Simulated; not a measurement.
# The cost of calculations on GeNO2F2

GeNO2F2 (SMILES O=N[O-].[F][Ge][F]) has 6 atoms, and is taken here with a charge of −1 and with spin multiplicity 1. A run at the MP2/aug-cc-pVDZ level (151 basis functions) finished in 14 s, on 1 thread of an Intel Xeon at 2.7 GHz.

Neighbour distances: Ge–F 1.74 Å, N–O 1.27 Å. No bond of normal length joins GeF2 and NO2, which come within 3.08 Å. Single points, run with an electronic-structure code. Settings: aug-cc-pVDZ (151 functions). Each one ran with 1 thread of an Intel Xeon at 2.7 GHz.

| Method | Energy (hartree) | Correlation energy (hartree) | Wall time | Notes |
| --- | --- | --- | --- | --- |
| PBE-D3(BJ) | −2481.30128 | – | 6.6 s |  |
| SVWN5 | −2476.10570 | – | 3.9 s |  |
| HF | −2478.45953 | – | 3.6 s |  |
| B3LYP-D4 | −2482.03842 | – | 6.9 s |  |
| PBE0-D3(BJ)-ATM | −2481.31548 | – | 10 s |  |
| ωB97X-V | −2481.65502 | – | 16 s |  |
| B2PLYP | −2481.29384 | – | 14 s | 14 frozen orbitals |
| MP2 | −2479.56960 | −1.11003 | 14 s | 14 frozen orbitals |

On like hardware and at like settings, B2PLYP took about 2.1 times as long as B3LYP-D4, and MP2 about 2.0 times.

The MP2 run was launched with `dft run input.yaml --threads 1 --pin off --max-ram 2610MiB --events-out events.jsonl --progress --plain --runs-dir runs`.

Each time is the wall time of a single run on a shared host, where other jobs can slow it. The times of the program are those of a development build of December 2026. Unless noted, its times include a search for a lower state from other starts. The results hold for the settings shown, and need not be converged.
